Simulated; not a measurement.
# AlGeSiPH2 at 4 levels of theory: results, times and hardware

AlGeSiPH2 has 6 atoms, and is taken here as neutral and with spin multiplicity 1. A run at the CCSD(T)/def2-SVP level (96 basis functions) needed 19 s, on 1 thread of an Intel Xeon at 2.5 GHz (Skylake/Cascade Lake). Every run below took under a minute.

Neighbour distances include: Ge–P 2.38 Å, Ge–Si 2.40 Å, Al–Ge 2.56 Å, Si–P 2.17 Å. Single points, computed with an electronic-structure code. Each run used 1 thread of an Intel Xeon at 2.5 GHz (Skylake/Cascade Lake).
- PBE0 (def2-TZVPD, 201 functions; also forces): 37 s; energy −2950.88656 hartree, HOMO–LUMO gap 3.79 eV, dipole 1.29 D
- MP2 (def2-TZVPP, 202 functions; 24 frozen orbitals): 30 s; energy −2948.70789 hartree, correlation energy −0.57811 hartree
- CCSD(T) (def2-SVP, 96 functions; 24 frozen orbitals): 19 s; energy −2948.10103 hartree, correlation energy −0.53888 hartree

No ratio to PBE0/def2-TZVPD is drawn for MP2/def2-TZVPP or CCSD(T)/def2-SVP, since the runs differ in settings.

Another geometry was used too. Neighbour distances include: Ge–P 2.34 Å, Ge–Si 2.42 Å, Al–Ge 2.59 Å, Si–P 2.22 Å. Single point, computed with an electronic-structure code. Settings: def2-SVP (96 functions); no search from other starts. r²SCAN-D4 took 6.0 s on 1 thread of an Intel Xeon at 2.5 GHz (Skylake/Cascade Lake). Result: energy −2950.86568 hartree, HOMO–LUMO gap 2.45 eV.

The CCSD(T)/def2-SVP run was launched with `dft run input.yaml --threads 1 --pin off --max-ram 2610MiB --events-out events.jsonl --progress --plain --runs-dir runs`.

Times are wall-clock times, each measured once on a shared host, where other jobs can slow it. The program was a development build of December 2026, and later builds may differ in speed. Unless noted, its times include a search for a lower state from other starts. The results hold for the settings shown, and need not be converged.
